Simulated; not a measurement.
# What HF and r²SCAN cost for Si4H4

Si4H4 (SMILES [SiH3][Si]1=[Si]=[SiH]1) has 8 atoms, and is taken here as neutral and with spin multiplicity 1. A run at the r²SCAN-D4/def2-SVP level (92 basis functions) finished in 5.4 s, on 1 thread of an Intel Xeon at 2.5 GHz (Skylake/Cascade Lake).

Neighbour distances: Si–Si 2.25 to 2.33 Å, Si–H 1.48 to 1.49 Å. Single points, run with an electronic-structure code. Each one ran with 1 thread of an Intel Xeon at 2.5 GHz (Skylake/Cascade Lake).

| Method | Basis | Energy (hartree) | HOMO–LUMO gap (eV) | Wall time | Notes |
| --- | --- | --- | --- | --- | --- |
| r²SCAN-D4 | def2-SVP (92 functions) | −1159.81761 | 2.04 | 5.4 s | no search from other starts |
| HF | STO-3G (40 functions) | −1144.55813 | – | 0.77 s |  |

No ratio is drawn from the two times, since the runs differ in settings.

The r²SCAN-D4/def2-SVP run was launched with `dft run input.yaml --threads 1 --pin off --max-ram 2610MiB --events-out events.jsonl --progress --plain --runs-dir runs`.

Each time is the wall time of a single run on a host shared with other jobs, which makes it rough. The times of the program are those of a development build of December 2026. Unless noted, its times include a search for a lower state from other starts. Results belong to these settings; their convergence is not shown here.
